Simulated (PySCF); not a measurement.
C8H7N: results and run times by method

C8H7N (SMILES C#CC(C#CC#N)CC) has 16 atoms, and is taken here as neutral and with spin multiplicity 1. An NMR calculation at the PBE0/pcSseg-1 level (188 basis functions) took 26 s in PySCF, on 1 thread of an Arm Neoverse V1. Every run below took under a minute.

Neighbour distances: C–N 1.15 Å, C–C 1.20 to 1.54 Å, C–H 1.05 to 1.10 Å. NMR calculations with field gradients, computed with PySCF 2.14.0 (with in-house routines). Settings: pcSseg-1 (188 functions); density fitting. Each one ran with 1 thread of an Arm Neoverse V1.

Method  Mean C shielding (ppm)  Mean H shielding (ppm)  HOMO–LUMO gap (eV)  Wall time  Notes
PBE     120.6                   29.87                   4.84                44 s       also a triplet excitation
PBE0    123.8                   29.96                   6.97                26 s

No ratio is drawn from the two times, since the runs differ in settings.

Times are wall-clock times, each measured once on a host shared with other jobs, which makes it rough. Results belong to these settings; their convergence is not shown here.
